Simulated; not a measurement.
# What HF and r²SCAN cost for CH2FGaSe

CH2FGaSe (SMILES [F][Ga+][CH-][SeH]) has 6 atoms, and is taken here as neutral and with spin multiplicity 3, which need not be its ground state. A run at the r²SCAN-D4/def2-SVP level (102 basis functions) finished in 4.2 s, on 2 threads of an Arm Neoverse V1. Every run below took under a minute.

Neighbour distances include: C–Se 1.83 Å, Ga–F 1.81 Å, Ga–C 2.13 Å, Se–H 1.45 Å. Single points, run with an electronic-structure code. Settings: unrestricted. Hardware for each run: 2 threads of an Arm Neoverse V1.

| Method | Basis | Energy (hartree) | Wall time | Notes |
| --- | --- | --- | --- | --- |
| r²SCAN-D4 | def2-SVP (102 functions) | −4464.79372 | 4.2 s | no search from other starts |
| HF | STO-3G (48 functions) | −4411.07929 | 10 s |  |

No ratio is drawn from the two times, since the runs differ in settings.

The r²SCAN-D4/def2-SVP run was launched with `dft run input.yaml --threads 2 --pin off --max-ram 4350MiB --events-out events.jsonl --progress --plain --runs-dir runs`.

Each time is the wall time of a single run on a host shared with other jobs, which makes it rough. The program was a development build of December 2026, and later builds may differ in speed. Unless noted, its times include a search for a lower state from other starts. The results hold for the settings shown, and need not be converged.
